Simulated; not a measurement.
In8P7F3: results and run times by method

In8P7F3 has 18 atoms, and is taken here as neutral and with spin multiplicity 1. A run at the RPA@PBE/def2-SVP level (376 basis functions) took 11 s, on one NVIDIA H100 GPU and 2 threads of an AMD EPYC 7R13 (Zen 3), building on an earlier run. Every run below took under a minute.

Neighbour distances: In–In 3.30 to 3.53 Å, In–P 2.49 to 3.05 Å, In–F 2.00 to 2.29 Å, P–P 2.17 to 2.23 Å. Single points, computed with an electronic-structure code. Settings: no search from other starts. Each one ran with one NVIDIA H100 GPU and 2 threads of an AMD EPYC 7R13 (Zen 3).

Method     Basis                      Energy (hartree)  Correlation energy (hartree)  HOMO–LUMO gap (eV)  Dipole (D)  Wall time  Notes
PBE-D4     def2-SVP (376 functions)   −4208.40351       –                             0.73                –           6.5 s      core potential; started from an earlier run
r²SCAN-D4  def2-TZVP (752 functions)  −4211.18954       –                             0.80                7.14        16 s       density fitting; core potential; started from an earlier run; also forces
HF         STO-3G (294 functions)     −48115.87984      –                             4.26                –           10 s
B3LYP-D4   def2-TZVP (752 functions)  −4211.58643       –                             1.46                –           10 s       density fitting; core potential; started from an earlier run
PBE0-D4    def2-SVP (376 functions)   −4208.53808       –                             1.66                –           13 s       core potential; started from an earlier run
MP2        def2-SVP (376 functions)   −4198.65356       −2.11877                      –                   –           10 s       70 frozen orbitals; core potential; started from an earlier run
RPA@PBE    def2-SVP (376 functions)   −4199.57384       −3.31921                      –                   –           11 s       70 frozen orbitals; core potential; started from an earlier run

No ratio to PBE-D4/def2-SVP is drawn for the higher levels, because of different settings or a start from an earlier run.

The RPA@PBE/def2-SVP run was launched with:
    dft run in.yaml --threads 2 --pin off --events-out ev --progress --plain --max-ram 32768MiB --backend cuda --devices 0, --max-vram 18GiB

Each time is the wall time of a single run on a shared host, where other jobs can slow it. Other jobs may have used the GPU too. The program was a development build of December 2026, and later builds may differ in speed. The results hold for the settings shown, and need not be converged.
